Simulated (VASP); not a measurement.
# How long does HSE06 take for Si12F4?

The system is a slab of composition Si12F4. A run at the HSE06 level (16 atoms, 4×3×1 k mesh) took 20 min in VASP, on one NVIDIA H100 GPU and 4 MPI ranks on an AMD EPYC 7R13 (Zen 3).

Cell: 16 atoms, edges of 3.842, 5.433 and 25.104 Å, angles of 90°. Single points with forces and stress, run with VASP 6.6.1. Settings: plane waves to 520 eV with PAW (F, Si); no spin polarisation.

| Method | k mesh | Gap (eV) | Largest force (eV/Å) | Wall time | Hardware | Notes |
| --- | --- | --- | --- | --- | --- | --- |
| PBEsol | 6×4×1 | 0.74 | 0.261 | 6.9 min | 1 MPI rank, AMD EPYC (Zen 5) | also fields on a grid |
| HSE06 | 4×3×1 | 1.52 | 0.183 | 20 min | 1 × NVIDIA H100 + 4 MPI ranks, AMD EPYC 7R13 (Zen 3) | PRECFOCK = Fast |

No ratio is drawn from the two times, since the runs differ in hardware and settings. The time of HSE06 includes a first step with PBE, which took 74 s. A busy host probably lengthened the run of HSE06.

Each step of the HSE06 run was launched with `mpirun -np 4 vasp_std > vasp.out`.

Times are wall-clock times, each measured once on a host shared with other jobs, which makes it rough. Other jobs may have used the GPU too. Gaps lie between the cell's highest filled and lowest empty level on the k mesh. The results hold for the settings shown, and need not be converged.
